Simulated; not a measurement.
# Timings for CH6SeSi: r²SCAN and PBE0-DH

CH6SeSi (SMILES [SiH3]C[SeH]) has 9 atoms, and is taken here as neutral and with spin multiplicity 3, which need not be its ground state. A run at the PBE0-DH/def2-TZVP level (152 basis functions) took 31 s, on 2 threads of an Arm Neoverse V1. Every run below took under a minute.

Neighbour distances include: C–Se 1.96 Å, Si–C 1.87 Å, Se–H 1.47 Å, Si–H 1.48 to 1.49 Å. Single point, computed with an electronic-structure code. Settings: def2-TZVP (152 functions); unrestricted. PBE0-DH (15 frozen orbitals) took 31 s on 2 threads of an Arm Neoverse V1. Result: energy −2732.04372 hartree.

Another geometry was used too. Neighbour distances include: C–Se 1.97 Å, Si–C 1.91 Å, Se–H 1.45 Å, Si–H 1.46 Å. Single point, computed with an electronic-structure code. Settings: def2-SVP (94 functions); unrestricted; no search from other starts. r²SCAN-D4 took 0.96 s on 2 threads of an AMD EPYC 9R45 (Zen 5). Result: energy −2732.10608 hartree.

The PBE0-DH/def2-TZVP run was launched with `dft run in.yaml --threads 2 --pin off --events-out ev --progress --plain --max-ram 4352MiB`.

Each time is the wall time of a single run on a shared host, where other jobs can slow it. The program was a development build of December 2026, and later builds may differ in speed. Unless noted, its times include a search for a lower state from other starts. The results hold for the settings shown, and need not be converged.
